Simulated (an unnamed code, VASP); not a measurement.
# HfCo2In: results and run times by method

The system is a crystal of composition HfCo2In. A relaxation of cell and atoms at the r²SCAN level (4 atoms, 14×14×14 k mesh) took 8.9 min in the unnamed code, on 1 thread of an Arm Neoverse V1.

Starting cell: 4 atoms, space group Fm-3m, edges of 4.419 Å, angles of 60°, 15.25 Å³ per atom. Relaxation of cell and atoms, run with the unnamed code. Further output: populations. Settings: plane waves to 500 eV with PAW; a 14×14×14 k mesh; spin-polarised. r²SCAN took 8.9 min on 1 thread of an Arm Neoverse V1. Result: relaxed volume 14.99 Å³/atom, no gap, net moment 1.17 μB.

The cell is the same as at the start above. Single point with populations, run with VASP 6.6.1. Settings: plane waves to 600 eV with PAW (Co, Hf_pv, In_d); a 6×6×6 k mesh; spin-polarised PBE. Result: no gap, pressure −0.7 GPa, net moment 1.03 μB.

The r²SCAN run was launched with `dft run input.yaml --threads 1 --pin off --max-ram 2560MiB --backend cpu --events-out ev --progress --plain --runs-dir out`.

Each time is the wall time of a single run on a shared host, where other jobs can slow it. The times of the unnamed code are those of a development build of December 2026. With spin, its times can include a search for a lower state. Some runs may not have reached the lowest state. Results belong to these settings; their convergence is not shown here.
